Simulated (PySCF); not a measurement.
How long does PBE0 take for C2H11BNP?

C2H11BNP (SMILES CN(C)[BH2-][PH3+]) has 16 atoms, and is taken here as neutral and with spin multiplicity 1. An NMR calculation at the PBE0/6-311G** level (164 basis functions) took 24 s in PySCF, on 1 thread of an Intel Xeon 6975P-C (Granite Rapids). Every run below took under a minute.

Neighbour distances include: B–P 1.95 Å, C–N 1.44 Å, B–N 1.53 Å, P–H 1.38 to 1.44 Å. NMR calculations, run with PySCF 2.14.0 (with in-house routines). Settings: density fitting. Each run used 1 thread of an Intel Xeon 6975P-C (Granite Rapids).

Method  Basis                      Mean C shielding (ppm)  Mean H shielding (ppm)  HOMO–LUMO gap (eV)  Wall time  Notes
B97-D   def2-TZVP (227 functions)  140.5                   29.07                   4.83                27 s
PBE0    6-311G** (164 functions)   147.1                   29.20                   6.69                24 s       also field gradients

No cost ratio is given, since the runs differ in settings.

Each time is the wall time of a single run on a host shared with other jobs, which makes it rough. Results belong to these settings; their convergence is not shown here.
